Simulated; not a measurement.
How long does CCSD(T) take for C6H17AlS?

C6H17AlS has 25 atoms, and is taken here as neutral and with spin multiplicity 1. A run at the CCSD(T)/def2-TZVPP level finished in 35 s, on one NVIDIA H100 GPU and 4 threads of an AMD EPYC 7R13 (Zen 3).

Neighbour distances include: Al–S 2.47 Å, Al–C 1.97 to 2.09 Å, C–C 1.53 Å, S–H 1.35 to 1.54 Å. The geometry comes from a search for a transition state. Single points, run with an electronic-structure code. Settings: def2-TZVPP. Each run used one NVIDIA H100 GPU and 4 threads of an AMD EPYC 7R13 (Zen 3).

Method     Energy (hartree)  Dipole (D)  Wall time  Notes
PBE-D4     −878.96268        0.98        4.3 s      also forces
r²SCAN-D4  −879.39993        1.04        4.2 s      also forces
B3LYP-D4   −879.68828        0.94        4.2 s      also forces
PBE0-D4    −879.06298        0.99        5.7 s      also forces
ωB97M-V    −879.39917        0.91        7.6 s      also forces
B2PLYP     −879.10796        –           8.2 s
MP2        −877.99594        –           5.8 s
CCSD(T)    −878.15390        –           35 s

No ratio to PBE-D4 is drawn for the higher levels, because of different settings or a GPU on a shared host.

Times are wall-clock times, each measured once on a shared host, where other jobs can slow it. Other jobs may have used the GPU too. The program was a development build of December 2026, and later builds may differ in speed. Unless noted, its times include a search for a lower state from other starts. The results hold for the settings shown, and need not be converged.
